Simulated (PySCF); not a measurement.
# C2H3F2O2S at 2 levels of theory: results, times and hardware

C2H3F2O2S (SMILES CC(F)(F)S(=O)[O-]) has 10 atoms, and is taken here with a charge of −1 and with spin multiplicity 1. An NMR calculation at the PBE0/pcSseg-1 level (141 basis functions) took 20 s in PySCF, on 1 thread of an Arm Neoverse V1. Every run below took under a minute.

Neighbour distances include: S–O 1.48 Å, C–S 2.00 Å, C–F 1.38 Å, C–C 1.50 Å. NMR calculations with field gradients, run with PySCF 2.14.0 (with in-house routines). Settings: pcSseg-1 (141 functions); density fitting. Hardware for each run: 1 thread of an Arm Neoverse V1.

| Method | Mean C shielding (ppm) | Mean H shielding (ppm) | HOMO–LUMO gap (eV) | Wall time | Notes |
| --- | --- | --- | --- | --- | --- |
| HCTH407 | 101.8 | 30.34 | 4.10 | 32 s | also a triplet excitation |
| PBE0 | 105.7 | 30.32 | 6.35 | 20 s | also fields on a grid |

No ratio is drawn from the two times, since the runs differ in settings.

Times are wall-clock times, each measured once on a host shared with other jobs, which makes it rough. Results belong to these settings; their convergence is not shown here.
